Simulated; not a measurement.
# CaZn2Al2: results and run times by method

The system is a crystal of composition CaZn2Al2. A run at the r²SCAN level (5 atoms, 10×10×10 k mesh) needed 37 s, on 2 threads of an Arm Neoverse V2.

Cell: 5 atoms, space group I4/mmm, edges of 4.081, 4.081 and 6.386 Å, angles of 108.6°, 108.6° and 90°, 18.98 Å³ per atom. Single points with forces, stress, Bader charges and fields on a grid, computed with an electronic-structure code. Settings: plane waves to 500 eV with PAW; a 10×10×10 k mesh; no spin polarisation. Hardware for each run: 2 threads of an Arm Neoverse V2.

| Method | Gap (eV) | Pressure (GPa) | Largest force (eV/Å) | Wall time |
| --- | --- | --- | --- | --- |
| PBE | none | 1.5 | 0.032 | 29 s |
| r²SCAN | none | 0.0 | 0.081 | 37 s |

No ratio is drawn from the two times, since the runs differ in settings.

The r²SCAN run was launched with `dft run input.yaml --threads 2 --pin off --max-ram 4096MiB --backend cpu --events-out ev --progress --plain --runs-dir out`.

Each time is the wall time of a single run on a shared host, where other jobs can slow it. The program was a development build of December 2026, and later builds may differ in speed. The results hold for the settings shown, and need not be converged.
